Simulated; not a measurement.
# K4H4: results and run times by method

K4H4 has 8 atoms, and is taken here with a charge of +1 and with spin multiplicity 2. A run at the CCSD(T)/def2-SVP level (116 basis functions) took 79 s, on 4 threads of an Intel Xeon at 2.5 GHz, building on an earlier run. Every run below took under five minutes.

Neighbour distances: K–K 4.13 to 4.93 Å, K–H 2.46 to 2.51 Å. Single points, computed with an electronic-structure code. Settings: unrestricted; no search from other starts; started from an earlier run. Hardware for each run: 4 threads of an Intel Xeon at 2.5 GHz.
- LDA (def2-TZVP, 156 functions): 5.5 s; energy −2394.84996 hartree
- PBE-D4 (def2-TZVP, 156 functions; also forces): 9.5 s; energy −2400.97259 hartree
- r²SCAN-D4 (def2-TZVP, 156 functions): 18 s; energy −2401.70576 hartree
- HF (def2-TZVP, 156 functions): 8.0 s; energy −2398.70369 hartree
- PBE0-D4 (def2-TZVP, 156 functions): 16 s; energy −2401.15613 hartree
- CCSD(T) (def2-SVP, 116 functions; 20 frozen orbitals): 79 s; energy −2398.68646 hartree, correlation energy −0.28954 hartree

No ratio to PBE-D4/def2-TZVP is drawn for r²SCAN-D4/def2-TZVP, PBE0-D4/def2-TZVP or CCSD(T)/def2-SVP, since the runs differ in settings.

The CCSD(T)/def2-SVP run was launched with `dft run in.yaml --threads 4 --pin off --events-out ev --progress --plain --max-ram 3916MiB`.

Each time is the wall time of a single run on a shared host, where other jobs can slow it. The program was a development build of December 2026, and later builds may differ in speed. Results belong to these settings; their convergence is not shown here.
